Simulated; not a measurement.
How long does PBE0 take for CH5BFLiSi?

CH5BFLiSi has 10 atoms, and is taken here as neutral and with spin multiplicity 3, which need not be its ground state. A run at the PBE0/def2-TZVPD level (219 basis functions) needed 21 s, on 2 threads of an Intel Xeon at 2.5 GHz (Skylake/Cascade Lake).

Neighbour distances include: Si–F 1.72 Å, Si–C 1.81 Å, Li–Si 2.57 Å, Li–F 1.81 Å. Single point, run with an electronic-structure code. Settings: def2-TZVPD (219 functions); unrestricted. PBE0 took 21 s on 2 threads of an Intel Xeon at 2.5 GHz (Skylake/Cascade Lake). Result: energy −462.52840 hartree.

Another geometry was used too. Neighbour distances include: Si–F 1.76 Å, Si–C 1.83 Å, Li–Si 2.77 Å, Li–F 1.74 Å. Single point, run with an electronic-structure code. Settings: def2-SVP (94 functions); unrestricted; no search from other starts. r²SCAN-D4 took 4.8 s on 2 threads of an Intel Xeon at 2.5 GHz (Skylake/Cascade Lake). Result: energy −462.42760 hartree.

The PBE0/def2-TZVPD run was launched with:
    dft run input.yaml --threads 2 --pin off --max-ram 4350MiB --events-out events.jsonl --progress --plain --runs-dir runs

Each time is the wall time of a single run on a shared host, where other jobs can slow it. The times of the program are those of a development build of December 2026. Unless noted, its times include a search for a lower state from other starts. The results hold for the settings shown, and need not be converged.
